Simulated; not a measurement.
How long does CCSD(T) take for C6H3FO2?

C6H3FO2 (SMILES O=C1C=CC(F)=CC1=O) has 12 atoms, and is taken here as neutral and with spin multiplicity 1. A run at the CCSD(T)/def2-SVP level (141 basis functions) took 41 s, on 4 threads of an Arm Neoverse V1.

Neighbour distances: C–F 1.33 Å, C–O 1.21 Å, C–C 1.35 to 1.56 Å, C–H 1.09 Å. Single points, run with an electronic-structure code. Each run used 4 threads of an Arm Neoverse V1.

Method   Basis                       Energy (hartree)  Correlation energy (hartree)  Wall time  Notes
MP2      def2-TZVPP (321 functions)  −479.86902        −1.61191                      12 s       9 frozen orbitals
CCSD(T)  def2-SVP (141 functions)    −479.07444        −1.38098                      41 s       9 frozen orbitals

No cost ratio is given, since the runs differ in settings.

Another geometry was used too. Neighbour distances: C–F 1.34 Å, C–O 1.21 Å, C–C 1.34 to 1.54 Å, C–H 1.08 Å. Single point, computed with an electronic-structure code. Settings: def2-SVP (141 functions); no search from other starts. r²SCAN-D4 took 2.0 s on 4 threads of an Arm Neoverse V1. Result: energy −480.07687 hartree.

The CCSD(T)/def2-SVP run was launched with:
    dft run input.yaml --threads 4 --pin off --max-ram 7830MiB --events-out events.jsonl --progress --plain --runs-dir runs

Times are wall-clock times, each measured once on a shared host, where other jobs can slow it. The program was a development build of December 2026, and later builds may differ in speed. Unless noted, its times include a search for a lower state from other starts. The results hold for the settings shown, and need not be converged.
